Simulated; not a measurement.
# How long does B2PLYP take for CrO4?

CrO4 has 5 atoms, and is taken here as neutral and with spin multiplicity 1. A run at the B2PLYP/def2-TZVPPD level finished in 42 s, on 4 threads of an Intel Xeon at 2.5 GHz (Skylake/Cascade Lake). Every run below took under five minutes.

Neighbour distances: Cr–O 1.59 to 1.68 Å. Single points, run with an electronic-structure code. Settings: def2-TZVPPD. Each run used 4 threads of an Intel Xeon at 2.5 GHz (Skylake/Cascade Lake).

| Method | Energy (hartree) | Wall time | Notes |
| --- | --- | --- | --- |
| PBE-D4 | −1344.93989 | 39 s |  |
| r²SCAN-D4 | −1345.25187 | 70 s |  |
| B3LYP-D4 | −1345.38042 | 45 s |  |
| PBE0-D4 | −1344.79484 | 37 s |  |
| ωB97M-V | −1345.15514 | 55 s |  |
| B2PLYP | −1345.09633 | 42 s | 9 frozen orbitals |

With matching settings and hardware, r²SCAN-D4 took about 1.8 times as long as PBE-D4, ωB97M-V about 1.4 times and B2PLYP about 1.1 times.

The B2PLYP run was launched with `dft run input.yaml --threads 4 --pin off --max-ram 10240MiB --backend cpu --events-out ev --progress --plain --runs-dir out`.

Times are wall-clock times, each measured once on a shared host, where other jobs can slow it. The times of the program are those of a development build of December 2026. Unless noted, its times include a search for a lower state from other starts. The results hold for the settings shown, and need not be converged.
